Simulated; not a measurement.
# Cu4B at 3 levels of theory: results, times and hardware

Cu4B has 5 atoms, and is taken here with a charge of +1 and with spin multiplicity 3, which need not be its ground state. A run at the PBE0-D4/def2-TZVP level (211 basis functions) needed 9.0 s, on 4 threads of an Intel Xeon Platinum 8581C (Emerald Rapids). Every run below took under a minute.

Neighbour distances: Cu–Cu 2.35 to 2.48 Å, Cu–B 1.95 to 2.12 Å. Single points, run with an electronic-structure code. Settings: def2-TZVP (211 functions); unrestricted; no search from other starts. Each one ran with 4 threads of an Intel Xeon Platinum 8581C (Emerald Rapids).
- PBE-D4 (started from an earlier run): 3.9 s; energy −6585.73256 hartree
- r²SCAN-D4 (started from an earlier run): 10 s; energy −6586.65976 hartree
- PBE0-D4: 9.0 s; energy −6585.69130 hartree

No ratio to PBE-D4 is drawn for r²SCAN-D4 or PBE0-D4, because of different settings or a start from an earlier run.

The PBE0-D4 run was launched with `dft run in.yaml --threads 4 --pin off --events-out ev --progress --plain --max-ram 4787MiB`.

Times are wall-clock times, each measured once on a host shared with other jobs, which makes it rough. The times of the program are those of a development build of December 2026. The results hold for the settings shown, and need not be converged.
